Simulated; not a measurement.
# The cost of calculations on NH3SO2

NH3SO2 (SMILES NS(=O)O) has 7 atoms, and is taken here as neutral and with spin multiplicity 1. A run at the CCSD(T)/def2-TZVP level (148 basis functions) took 23 s, on 2 threads of an Arm Neoverse V2. Every run below took under a minute.

Neighbour distances: S–O 1.47 to 1.66 Å, N–S 1.74 Å, O–H 0.97 Å, N–H 1.02 Å. Single points, computed with an electronic-structure code. Hardware for each run: 2 threads of an Arm Neoverse V2.
- PBE0 (def2-TZVPD, 190 functions; also forces): 3.9 s; energy −604.92591 hartree, HOMO–LUMO gap 7.44 eV, dipole 3.30 D
- CCSD(T) (def2-TZVP, 148 functions; 8 frozen orbitals): 23 s; energy −604.43480 hartree, correlation energy −0.92355 hartree

No cost ratio is given, since the runs differ in settings.

Another geometry was used too. Neighbour distances: S–O 1.44 to 1.66 Å, N–S 1.72 Å, O–H 0.96 Å, N–H 1.01 Å. Single point, run with an electronic-structure code. Settings: def2-SVP (75 functions); no search from other starts. r²SCAN-D4 took 0.92 s on 2 threads of an Arm Neoverse V2. Result: energy −604.72220 hartree.

The CCSD(T)/def2-TZVP run was launched with `dft run input.yaml --threads 2 --pin off --max-ram 4350MiB --events-out events.jsonl --progress --plain --runs-dir runs`.

Each time is the wall time of a single run on a host shared with other jobs, which makes it rough. The times of the program are those of a development build of December 2026. Unless noted, its times include a search for a lower state from other starts. The results hold for the settings shown, and need not be converged.
